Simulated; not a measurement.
# How long does r²SCAN take for CHFSi?

CHFSi (SMILES [C]#[SiH-]F) has 4 atoms, and is taken here with a charge of −1 and with spin multiplicity 2. A run at the r²SCAN-D4/def2-SVPD level (75 basis functions) needed 6.0 s, on 1 thread of an AMD EPYC (Zen 3). Every run below took under ten seconds.

Neighbour distances: Si–F 1.75 Å, Si–C 1.72 Å, Si–H 1.51 Å. Single points, run with an electronic-structure code. Settings: unrestricted. Each one ran with 1 thread of an AMD EPYC (Zen 3).

| Method | Basis | Energy (hartree) | Wall time | Notes |
| --- | --- | --- | --- | --- |
| r²SCAN-D4 | def2-SVPD (75 functions) | −427.67115 | 6.0 s | no search from other starts |
| HF | STO-3G (20 functions) | −421.23996 | 0.51 s |  |

No cost ratio is given, since the runs differ in settings. The highest filled level lies above zero in at least one run, where the extra charge is then held only by the finite basis. ⟨S²⟩ of the unrestricted determinant reaches 1.34, against 0.75 for a pure spin state.

The r²SCAN-D4/def2-SVPD run was launched with `dft run input.yaml --threads 1 --pin off --max-ram 2610MiB --events-out events.jsonl --progress --plain --runs-dir runs`.

Times are wall-clock times, each measured once on a shared host, where other jobs can slow it. The times of the program are those of a development build of December 2026. Unless noted, its times include a search for a lower state from other starts. Results belong to these settings; their convergence is not shown here.
